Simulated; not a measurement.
# Timings for C2H4OSi: PBE and PBE0

C2H4OSi has 8 atoms, and is taken here as neutral and with spin multiplicity 1. A geometry optimisation at the PBE0/6-31G* level (72 basis functions) needed 1.7 min, on 1 thread of an Intel Xeon at 2.5 GHz (Skylake/Cascade Lake). Every run below took under five minutes.

Neighbour distances at the start include: Si–O 1.63 Å, Si–C 1.86 Å, C–C 1.35 Å, O–H 0.95 to 0.99 Å. Geometry optimisation, computed with an electronic-structure code. Settings: 6-31G* (72 functions). PBE0 took 1.7 min on 1 thread of an Intel Xeon at 2.5 GHz (Skylake/Cascade Lake). Result: energy −442.91800 hartree, dipole 3.57 D.

Neighbour distances at the start include: Si–O 1.71 Å, Si–C 1.38 to 2.25 Å, C–C 1.34 Å, O–H 0.97 Å. Geometry optimisation, run with an electronic-structure code. Settings: def2-SVP (80 functions). PBE-D4 took 41 s on 2 threads of an Arm Neoverse N1. Result: energy −442.71170 hartree, dipole 3.43 D.

The PBE0/6-31G* run was launched with `dft run input.yaml --threads 1 --pin off --max-ram 2048MiB --backend cpu --events-out ev --progress --plain --runs-dir out`.

Each time is the wall time of a single run on a host shared with other jobs, which makes it rough. The times of the program are those of a development build of December 2026. Unless noted, its times include a search for a lower state from other starts. The results hold for the settings shown, and need not be converged.
